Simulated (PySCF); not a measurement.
# The cost of calculations on C3H6AsN

C3H6AsN (SMILES C[AsH]CC#N) has 11 atoms, and is taken here as neutral and with spin multiplicity 1. A run at the MP2/6-31G** level (118 basis functions) needed 85 s in PySCF, on 1 thread of an Intel Xeon at 2.7 GHz. Every run below took under five minutes.

Neighbour distances include: C–As 1.97 to 2.01 Å, C–N 1.14 Å, C–C 1.43 Å, As–H 1.51 Å. Single points with forces, computed with PySCF 2.14.0. Hardware for each run: 1 thread of an Intel Xeon at 2.7 GHz.

| Method | Basis | Energy (hartree) | Correlation energy (hartree) | HOMO–LUMO gap (eV) | Dipole (D) | Wall time | Notes |
| --- | --- | --- | --- | --- | --- | --- | --- |
| BLYP | def2-SVP (118 functions) | −2408.09356 | – | 5.59 | 3.60 | 87 s |  |
| TPSS | cc-pVDZ (113 functions) | −2408.50009 | – | 5.81 | 3.64 | 1.8 min |  |
| HF | def2-SVP (118 functions) | −2405.32223 | – | 13.58 | 4.07 | 32 s |  |
| B3LYP | 6-31G* (107 functions) | −2408.28965 | – | 7.11 | 3.87 | 72 s | Cartesian functions |
| PBE0 | def2-SVP (118 functions) | −2407.64921 | – | 7.63 | 3.84 | 85 s |  |
| MP2 | 6-31G** (118 functions) | −2406.26786 | −0.82548 | – | – | 85 s | 13 frozen orbitals |

No ratio to BLYP/def2-SVP is drawn for the higher levels, because of different settings or possibly different loads on the hosts.

The MP2/6-31G** run was launched with `OMP_NUM_THREADS=1 python input.py`.

Times are wall-clock times, each measured once on a host shared with other jobs, which makes it rough. The results hold for the settings shown, and need not be converged.
